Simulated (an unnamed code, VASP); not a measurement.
ZrCu: results and run times by method

The system is a crystal of composition ZrCu. A run at the r²SCAN level (2 atoms, 6×6×6 k mesh) needed 40 s in VASP, with 1 MPI rank on an Intel Xeon.

Cell: 2 atoms, space group Fm-3m, edges of 3.672 Å, angles of 60°, 17.50 Å³ per atom. Single points, run with VASP 6.6.1. Settings: a 6×6×6 k mesh; no spin polarisation.

Method  Basis                    Gap (eV)  Pressure (GPa)  Wall time  Hardware                                          Notes
PBE     PAW (Cu, Zr_sv), 520 eV  none      13.2            12 s       1 MPI rank, Intel Xeon Platinum 8375C (Ice Lake)
r²SCAN  PAW (Cu, Zr_sv), 660 eV  none      11.3            40 s       1 MPI rank, Intel Xeon                            also fields on a grid

No ratio is drawn from the two times, since the runs differ in hardware and settings. The time of r²SCAN includes a first step with PBE, which took 11 s.

The starting cell is the same as above. Relaxation of cell and atoms, run with the unnamed code. Settings: plane waves to 500 eV with PAW; a 6×6×6 k mesh; no spin polarisation; r²SCAN. Result: relaxed volume 19.02 Å³/atom, no gap.

Each step of the r²SCAN (VASP) run was launched with:
    mpirun -np 1 vasp_std > vasp.out

Times are wall-clock times, each measured once on a host shared with other jobs, which makes it rough. The unnamed code was a development build of December 2026. The results hold for the settings shown, and need not be converged.
